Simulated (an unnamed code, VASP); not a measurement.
# The cost of calculations on AlB3As4

The system is a crystal of composition AlB3As4. A run at the HSE06 level (8 atoms, 4×4×4 k mesh) took 1.8 min in the unnamed code, on 4 threads of an Intel Xeon Platinum 8375C (Ice Lake).

Cell: 8 atoms, space group Amm2, edges of 3.531, 6.214 and 6.214 Å, angles of 70.2°, 90° and 90°, 16.04 Å³ per atom. Single points with forces, stress and bands on a path, computed with the unnamed code. Settings: no spin polarisation. Each run used 4 threads of an Intel Xeon Platinum 8375C (Ice Lake).

| Method | Basis | k mesh | Gap (eV) | Pressure (GPa) | Largest force (eV/Å) | Wall time | Notes |
| --- | --- | --- | --- | --- | --- | --- | --- |
| PBE | PAW, 420 eV | 8×4×4 | 0.48 | 1.9 | 0.166 | 7.5 s | also fields on a grid |
| r²SCAN | PAW, 500 eV | 8×4×4 | 0.75 | 0.0 | 0.006 | 8.9 s |  |
| HSE06 | PAW, 420 eV | 4×4×4 | 1.17 | −0.7 | 0.141 | 1.8 min |  |
| PBE0 | PAW, 420 eV | 4×4×4 | 1.85 | −0.8 | 0.136 | 1.9 min | also fields on a grid |

No ratio to PBE is drawn for r²SCAN, HSE06 or PBE0, since the runs differ in settings.

Starting cell: 8 atoms, space group Amm2, edges of 3.551, 6.250 and 6.250 Å, angles of 70.2°, 90° and 90°, 16.31 Å³ per atom. Relaxation of cell and atoms, run with VASP 6.6.1. Settings: plane waves to 550 eV with PAW (Al, As, B); a 6×4×4 k mesh; no spin polarisation; r²SCAN. Result: relaxed volume 16.05 Å³/atom, gap 0.75 eV.

r²SCAN includes a first relaxation with PBE.

The HSE06 run was launched with `dft run input.yaml --threads 4 --pin off --max-ram 6451MiB --backend cpu --events-out ev --progress --plain --runs-dir out`.

Each time is the wall time of a single run on a host shared with other jobs, which makes it rough. The times of the unnamed code are those of a development build of December 2026. Gaps are read on the k mesh, which can miss the band edges. Results belong to these settings; their convergence is not shown here.
